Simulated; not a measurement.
# Timings for Si2H4Cl: PBE, CCSD(T) and more

Si2H4Cl has 7 atoms, and is taken here with a charge of −1 and with spin multiplicity 1. A run at the CCSD(T)/def2-TZVPPD level (215 basis functions) needed 55 s, on 2 threads of an Arm Neoverse V2. Every run below took under a minute.

Neighbour distances: Si–Cl 2.32 Å, Si–Si 2.35 Å, Cl–H 1.41 Å, Si–H 1.51 to 1.52 Å. Single points, computed with an electronic-structure code. Settings: def2-TZVPPD (215 functions). Each one ran with 2 threads of an Arm Neoverse V2.

| Method | Energy (hartree) | Correlation energy (hartree) | HOMO–LUMO gap (eV) | Wall time | Notes |
| --- | --- | --- | --- | --- | --- |
| PBE-D4 | −1041.08473 | – | – | 2.6 s |  |
| r²SCAN-D4 | −1041.47499 | – | – | 6.5 s |  |
| B3LYP-D4 | −1041.63389 | – | – | 3.2 s |  |
| PBE0-D4 | −1041.16630 | – | 2.07 | 3.4 s |  |
| ωB97M-V | −1041.47238 | – | – | 12 s |  |
| CCSD(T) | −1040.16815 | −0.55918 | – | 55 s | 15 frozen orbitals |

With matching settings and hardware, r²SCAN-D4 took about 2.5 times as long as PBE-D4, ωB97M-V about 4.4 times and CCSD(T) about 21 times. The highest filled level lies above zero in at least one run, where the extra charge is then held only by the finite basis.

The CCSD(T) run was launched with `dft run in.yaml --threads 2 --pin off --events-out ev --progress --plain --max-ram 4352MiB`.

Each time is the wall time of a single run on a shared host, where other jobs can slow it. The program was a development build of December 2026, and later builds may differ in speed. Unless noted, its times include a search for a lower state from other starts. Results belong to these settings; their convergence is not shown here.
